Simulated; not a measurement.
LiScHg2 at 2 levels of theory: results, times and hardware

The system is a crystal of composition LiScHg2. A relaxation of cell and atoms at the r²SCAN level (4 atoms, 12×12×12 k mesh) needed 2.7 min, on 1 thread of an Arm Neoverse N1. Every run below took under five minutes.

Starting cell: 4 atoms, space group Fm-3m, edges of 4.805 Å, angles of 60°, 19.61 Å³ per atom. Relaxations of cell and atoms, run with an electronic-structure code. Settings: a 12×12×12 k mesh; no spin polarisation.

Method  Basis        Relaxed volume (Å³/atom)  Gap (eV)  Wall time  Hardware
PBE     PAW, 420 eV  20.09                     none      44 s       1 thread, Arm Neoverse V1
r²SCAN  PAW, 500 eV  19.52                     none      2.7 min    1 thread, Arm Neoverse N1

No ratio is drawn from the two times, since the runs differ in hardware and settings.

The r²SCAN run was launched with:
    dft run input.yaml --threads 1 --pin off --max-ram 2560MiB --backend cpu --events-out ev --progress --plain --runs-dir out

Each time is the wall time of a single run on a shared host, where other jobs can slow it. The program was a development build of December 2026, and later builds may differ in speed. Results belong to these settings; their convergence is not shown here.
